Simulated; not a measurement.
# What PBE and CCSD(T) cost for CH6Ge

CH6Ge has 8 atoms, and is taken here as neutral and with spin multiplicity 1. A run at the CCSD(T)/def2-TZVPP level (163 basis functions) needed 33 s, on 2 threads of an Arm Neoverse V1. Every run below took under a minute.

Neighbour distances: Ge–C 2.00 Å, Ge–H 1.60 Å, C–H 1.09 to 1.10 Å. No bond of normal length joins CH4Ge, H and H, which come within 0.78 Å. Single points, computed with an electronic-structure code. Each one ran with 2 threads of an Arm Neoverse V1.

| Method | Basis | Energy (hartree) | Correlation energy (hartree) | HOMO–LUMO gap (eV) | Wall time | Notes |
| --- | --- | --- | --- | --- | --- | --- |
| LDA | def2-TZVPP (163 functions) | −2115.07554 | – | – | 1.0 s |  |
| PBE-D4 | def2-TZVPP (163 functions) | −2118.28506 | – | – | 1.7 s |  |
| B97M-V | def2-TZVPP (163 functions) | −2118.27133 | – | – | 9.0 s |  |
| r²SCAN-D4 | def2-TZVPP (163 functions) | −2118.62272 | – | – | 3.7 s |  |
| B3LYP-D4 | def2-TZVPP (163 functions) | −2118.72901 | – | – | 2.2 s |  |
| PBE0-D4 | def2-TZVPP (163 functions) | −2118.34679 | – | 4.96 | 2.3 s |  |
| ωB97M-V | def2-TZVPP (163 functions) | −2118.50398 | – | – | 7.5 s |  |
| PBE-QIDH | def2-TZVPP (163 functions) | −2118.00680 | – | – | 3.8 s | 10 frozen orbitals |
| MP2 | def2-QZVPP (326 functions) | −2117.44323 | −0.73580 | – | 14 s | 10 frozen orbitals |
| RPA@PBE | def2-TZVPP (163 functions) | −2117.40664 | −0.78137 | – | 3.4 s | 10 frozen orbitals |
| CCSD(T) | def2-TZVPP (163 functions) | −2117.16851 | −0.50572 | – | 33 s | 10 frozen orbitals |

On like hardware and at like settings, PBE-QIDH/def2-TZVPP took about 2.2 times as long as PBE-D4/def2-TZVPP, RPA@PBE/def2-TZVPP about 2.0 times and CCSD(T)/def2-TZVPP about 19 times. No ratio to PBE-D4/def2-TZVPP is drawn for MP2/def2-QZVPP, since the runs differ in settings.

The CCSD(T)/def2-TZVPP run was launched with `dft run in.yaml --threads 2 --pin off --events-out ev --progress --plain --max-ram 4352MiB`.

Times are wall-clock times, each measured once on a host shared with other jobs, which makes it rough. The times of the program are those of a development build of December 2026. Unless noted, its times include a search for a lower state from other starts. Results belong to these settings; their convergence is not shown here.
